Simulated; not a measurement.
# What r²SCAN and CCSD(T) cost for CCuNaS

CCuNaS (SMILES [Cu][C]1=[S+][Na-]1) has 4 atoms, and is taken here as neutral and with spin multiplicity 1. A run at the CCSD(T)/def2-TZVP level (145 basis functions) took 70 s, on 1 thread of an Arm Neoverse V1. Every run below took under five minutes.

Neighbour distances: Cu–C 1.92 Å, Na–S 2.73 Å, C–S 1.67 Å, Na–C 2.35 Å. Single points, run with an electronic-structure code. Hardware for each run: 1 thread of an Arm Neoverse V1.

| Method | Basis | Energy (hartree) | Wall time | Notes |
| --- | --- | --- | --- | --- |
| r²SCAN-D4 | def2-SVP (78 functions) | −2238.51336 | 4.2 s | no search from other starts |
| HF | STO-3G (41 functions) | −2210.64124 | 2.8 s |  |

No cost ratio is given, since the runs differ in settings.

Another geometry was used too. Neighbour distances: Cu–C 1.87 Å, Na–S 2.63 Å, C–S 1.66 Å, Na–C 2.30 Å. Single point, run with an electronic-structure code. Settings: def2-TZVP (145 functions). CCSD(T) (12 frozen orbitals) took 70 s on 1 thread of an Arm Neoverse V1. Result: energy −2237.28586 hartree, correlation energy −1.16315 hartree.

The T1 diagnostic reaches 0.045, so coupled cluster is less dependable here than usual.

The CCSD(T)/def2-TZVP run was launched with `dft run input.yaml --threads 1 --pin off --max-ram 2610MiB --events-out events.jsonl --progress --plain --runs-dir runs`.

Each time is the wall time of a single run on a host shared with other jobs, which makes it rough. The program was a development build of December 2026, and later builds may differ in speed. Unless noted, its times include a search for a lower state from other starts. Results belong to these settings; their convergence is not shown here.
